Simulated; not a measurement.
How long does r²SCAN take for C2H2Al2F?

C2H2Al2F (SMILES C#[C][AlH][Al][F]) has 7 atoms, and is taken here as neutral and with spin multiplicity 2. A run at the r²SCAN-D4/def2-SVP level (88 basis functions) needed 3.6 s, on 2 threads of an Intel Xeon at 2.7 GHz. Every run below took under ten seconds.

Neighbour distances include: Al–Al 2.57 Å, Al–F 1.67 Å, Al–C 1.98 Å, C–C 1.22 Å. Single points, computed with an electronic-structure code. Settings: unrestricted. Each one ran with 2 threads of an Intel Xeon at 2.7 GHz.

Method     Basis                    Energy (hartree)  Wall time  Notes
r²SCAN-D4  def2-SVP (88 functions)  −661.62233        3.6 s      no search from other starts
HF         STO-3G (35 functions)    −651.88333        0.83 s

No ratio is drawn from the two times, since the runs differ in settings. ⟨S²⟩ of the unrestricted determinant reaches 1.03, against 0.75 for a pure spin state.

The r²SCAN-D4/def2-SVP run was launched with:
    dft run input.yaml --threads 2 --pin off --max-ram 4350MiB --events-out events.jsonl --progress --plain --runs-dir runs

Times are wall-clock times, each measured once on a shared host, where other jobs can slow it. The program was a development build of December 2026, and later builds may differ in speed. Unless noted, its times include a search for a lower state from other starts. Results belong to these settings; their convergence is not shown here.
